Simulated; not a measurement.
# How long does r²SCAN take for CuGaNH4S?

CuGaNH4S has 8 atoms, and is taken here with a charge of +1 and with spin multiplicity 1. A run at the r²SCAN-D4/def2-SVP level (115 basis functions) needed 2.2 s, on 2 threads of an Intel Xeon Platinum 8488C (Sapphire Rapids). Every run below took under ten seconds.

Neighbour distances include: Cu–Ga 2.40 Å, Ga–S 2.23 Å, Ga–N 1.99 Å, Cu–N 1.89 Å. Single points, run with an electronic-structure code. Hardware for each run: 2 threads of an Intel Xeon Platinum 8488C (Sapphire Rapids).

| Method | Basis | Energy (hartree) | HOMO–LUMO gap (eV) | Wall time | Notes |
| --- | --- | --- | --- | --- | --- |
| r²SCAN-D4 | def2-SVP (115 functions) | −4019.78001 | 2.61 | 2.2 s | no search from other starts |
| HF | STO-3G (54 functions) | −3970.32940 | – | 4.8 s |  |

No cost ratio is given, since the runs differ in settings.

The r²SCAN-D4/def2-SVP run was launched with `dft run input.yaml --threads 2 --pin off --max-ram 4350MiB --events-out events.jsonl --progress --plain --runs-dir runs`.

Times are wall-clock times, each measured once on a shared host, where other jobs can slow it. The times of the program are those of a development build of December 2026. Unless noted, its times include a search for a lower state from other starts. The results hold for the settings shown, and need not be converged.
